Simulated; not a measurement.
Timings for Rb3Cl3: PBE, RPA@PBE and more

Rb3Cl3 has 6 atoms, and is taken here with a charge of −1 and with spin multiplicity 2. A run at the RPA@PBE/def2-TZVPD level (237 basis functions) needed 19 s, on 4 threads of an Arm Neoverse V1, building on an earlier run.

Neighbour distances: Rb–Rb 4.57 Å, Rb–Cl 3.11 Å. Single points, computed with an electronic-structure code. Settings: unrestricted; no search from other starts. Hardware for each run: 4 threads of an Arm Neoverse V1.

Method      Basis                       Energy (hartree)  Correlation energy (hartree)  Wall time  Notes
PBE-D4      def2-TZVPD (237 functions)  −1452.71302       –                             13 s       core potential; started from an earlier run; also forces
r²SCAN-D4   def2-TZVPD (237 functions)  −1453.23729       –                             23 s       core potential; started from an earlier run
HF          STO-3G (93 functions)       −10086.90251      –                             1.5 s
LC-ωPBE     def2-TZVPD (237 functions)  −1452.99054       –                             14 s       core potential; started from an earlier run
PBE0-D4     def2-TZVPD (237 functions)  −1452.82546       –                             18 s       core potential; started from an earlier run
r²SCAN0-D4  def2-TZVPD (237 functions)  −1453.18681       –                             30 s       core potential; started from an earlier run
MP2         def2-TZVPD (237 functions)  −1451.10686       −0.81044                      8.5 s      15 frozen orbitals; core potential; started from an earlier run
RPA@PBE     def2-TZVPD (237 functions)  −1451.58084       −1.33078                      19 s       15 frozen orbitals; core potential; started from an earlier run

No ratio to PBE-D4/def2-TZVPD is drawn for the higher levels, since the runs differ in settings. The highest filled level lies above zero in at least one run, where the extra charge is then held only by the finite basis.

The RPA@PBE/def2-TZVPD run was launched with:
    dft run in.yaml --threads 4 --pin off --events-out ev --progress --plain --max-ram 4787MiB

Times are wall-clock times, each measured once on a shared host, where other jobs can slow it. The program was a development build of December 2026, and later builds may differ in speed. Results belong to these settings; their convergence is not shown here.
